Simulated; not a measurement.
# Timings for C3H8N2SSi2: r²SCAN and PBE0

C3H8N2SSi2 (SMILES N#C[SiH]1N[SiH2]CCS1) has 16 atoms, and is taken here as neutral and with spin multiplicity 3, which need not be its ground state. A run at the PBE0/def2-SVPD level (239 basis functions) finished in 65 s, on 4 threads of an Arm Neoverse V1. Every run below took under five minutes.

Neighbour distances include: Si–S 2.13 Å, C–S 1.86 Å, Si–N 1.72 to 1.76 Å, Si–C 1.87 to 1.91 Å. Single point, run with an electronic-structure code. Settings: def2-SVPD (239 functions); unrestricted. PBE0 took 65 s on 4 threads of an Arm Neoverse V1. Result: energy −1204.59607 hartree.

Another geometry was used too. Neighbour distances include: Si–S 2.14 Å, C–S 1.83 Å, Si–N 1.72 to 1.74 Å, Si–C 1.87 to 1.90 Å. Single point, run with an electronic-structure code. Settings: def2-SVP (164 functions); unrestricted; no search from other starts. r²SCAN-D4 took 7.8 s on 4 threads of an Arm Neoverse V1. Result: energy −1205.02631 hartree.

The PBE0/def2-SVPD run was launched with `dft run input.yaml --threads 4 --pin off --max-ram 7830MiB --events-out events.jsonl --progress --plain --runs-dir runs`.

Each time is the wall time of a single run on a shared host, where other jobs can slow it. The program was a development build of December 2026, and later builds may differ in speed. Unless noted, its times include a search for a lower state from other starts. The results hold for the settings shown, and need not be converged.
